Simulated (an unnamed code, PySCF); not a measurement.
# How long does CCSD(T) take for C2H9BS?

C2H9BS (SMILES [BH3-][S+](C)C) has 13 atoms, and is taken here as neutral and with spin multiplicity 1. A run at the CCSD(T)/def2-TZVPP level (261 basis functions) needed 91 s in the unnamed code, on 4 threads of an Arm Neoverse V2. Every run below took under five minutes.

Neighbour distances: C–S 1.79 Å, B–S 1.92 Å, C–H 1.09 Å, B–H 1.21 Å. Single points, computed with the unnamed code. Each one ran with 4 threads of an Arm Neoverse V2.

| Method | Basis | Energy (hartree) | Correlation energy (hartree) | HOMO–LUMO gap (eV) | Dipole (D) | Wall time | Notes |
| --- | --- | --- | --- | --- | --- | --- | --- |
| LDA | def2-TZVPP (261 functions) | −502.25196 | – | 5.95 | – | 0.95 s |  |
| revPBE-D4 | def2-TZVPP (261 functions) | −504.63438 | – | 6.08 | – | 1.6 s |  |
| B97M-V | def2-TZVPP (261 functions) | −504.62103 | – | 6.66 | – | 6.5 s |  |
| r²SCAN-D4 | def2-TZVPP (261 functions) | −504.61408 | – | 6.64 | 4.64 | 3.6 s | also forces |
| HSE06-D4 | def2-TZVPP (261 functions) | −504.42307 | – | 7.53 | – | 2.4 s |  |
| LC-ωPBE | def2-TZVPP (261 functions) | −504.53407 | – | 13.36 | – | 1.9 s |  |
| PBE0-D4 | def2-TZVPP (261 functions) | −504.43882 | – | 8.31 | – | 2.1 s |  |
| PBE-QIDH | def2-TZVPP (261 functions) | −504.33246 | – | – | – | 4.1 s | 8 frozen orbitals |
| MP2 | def2-QZVPP (511 functions) | −503.95934 | −0.72470 | – | – | 18 s | 8 frozen orbitals |
| RPA@PBE | def2-TZVPP (261 functions) | −504.36494 | −1.19301 | – | – | 3.9 s | 8 frozen orbitals |
| CCSD(T) | def2-TZVPP (261 functions) | −503.98412 | −0.76648 | – | – | 91 s | 8 frozen orbitals |

On like hardware and at like settings, PBE-QIDH/def2-TZVPP took about 2.5 times as long as revPBE-D4/def2-TZVPP, RPA@PBE/def2-TZVPP about 2.4 times and CCSD(T)/def2-TZVPP about 57 times. No ratio to revPBE-D4/def2-TZVPP is drawn for r²SCAN-D4/def2-TZVPP or MP2/def2-QZVPP, since the runs differ in settings.

Another geometry was used too. Neighbour distances: C–S 1.80 Å, B–S 1.94 Å, C–H 1.10 Å, B–H 1.22 Å. NMR calculations, run with PySCF 2.14.0 (with in-house routines). Settings: pcSseg-2 (277 functions); density fitting. Each one ran with 1 thread of an Arm Neoverse V2.

| Method | Mean C shielding (ppm) | Mean H shielding (ppm) | HOMO–LUMO gap (eV) |
| --- | --- | --- | --- |
| PBE | 146.8 | 29.22 | 5.89 |
| B3LYP | 147.7 | 29.45 | 7.62 |

The CCSD(T)/def2-TZVPP run was launched with `dft run in.yaml --threads 4 --pin off --events-out ev --progress --plain --max-ram 10444MiB`.

Each time is the wall time of a single run on a host shared with other jobs, which makes it rough. The unnamed code was a development build of December 2026, and later builds may differ in speed. Unless noted, its times include a search for a lower state from other starts. The results hold for the settings shown, and need not be converged.
